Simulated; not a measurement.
# CH8SeSi2: results and run times by method

CH8SeSi2 (SMILES C[SiH]([SiH3])[SeH]) has 12 atoms, and is taken here as neutral and with spin multiplicity 1. A run at the CCSD(T)/def2-TZVPP level (275 basis functions) took 5.2 min, on 4 threads of an Arm Neoverse V1. Every run below took under ten minutes.

Neighbour distances include: Si–Se 2.29 Å, Si–Si 2.34 Å, Si–C 1.87 Å, Se–H 1.47 Å. Single points, run with an electronic-structure code. Hardware for each run: 4 threads of an Arm Neoverse V1.

| Method | Basis | Energy (hartree) | Correlation energy (hartree) | HOMO–LUMO gap (eV) | Dipole (D) | Wall time | Notes |
| --- | --- | --- | --- | --- | --- | --- | --- |
| PBE-D4 | def2-TZVPP (275 functions) | −3022.80502 | – | 4.51 | 1.04 | 3.2 s | also forces |
| r²SCAN-D4 | def2-TZVPP (275 functions) | −3023.43607 | – | 5.02 | 1.11 | 6.0 s | also forces |
| PBE0-D4 | def2-TZVPP (275 functions) | −3022.95306 | – | 6.44 | – | 4.9 s |  |
| ωB97M-V | def2-TZVPP (275 functions) | −3023.30342 | – | 10.28 | 1.14 | 17 s | also forces |
| ωB97X-V | def2-TZVPP (275 functions) | −3023.20271 | – | 10.70 | – | 12 s |  |
| B2PLYP | def2-TZVPP (275 functions) | −3022.85627 | – | – | – | 8.0 s | 20 frozen orbitals |
| MP2 | def2-QZVPP (526 functions) | −3021.41650 | −1.04274 | – | – | 36 s | 20 frozen orbitals |
| CCSD(T) | def2-TZVPP (275 functions) | −3021.10318 | −0.79658 | – | – | 5.2 min | 20 frozen orbitals |

On like hardware and at like settings, r²SCAN-D4/def2-TZVPP took about 1.9 times as long as PBE-D4/def2-TZVPP, and ωB97M-V/def2-TZVPP about 5.1 times. No ratio to PBE-D4/def2-TZVPP is drawn for the other higher levels, since the runs differ in settings.

The CCSD(T)/def2-TZVPP run was launched with `dft run in.yaml --threads 4 --pin off --events-out ev --progress --plain --max-ram 10444MiB`.

Each time is the wall time of a single run on a shared host, where other jobs can slow it. The times of the program are those of a development build of December 2026. Unless noted, its times include a search for a lower state from other starts. The results hold for the settings shown, and need not be converged.
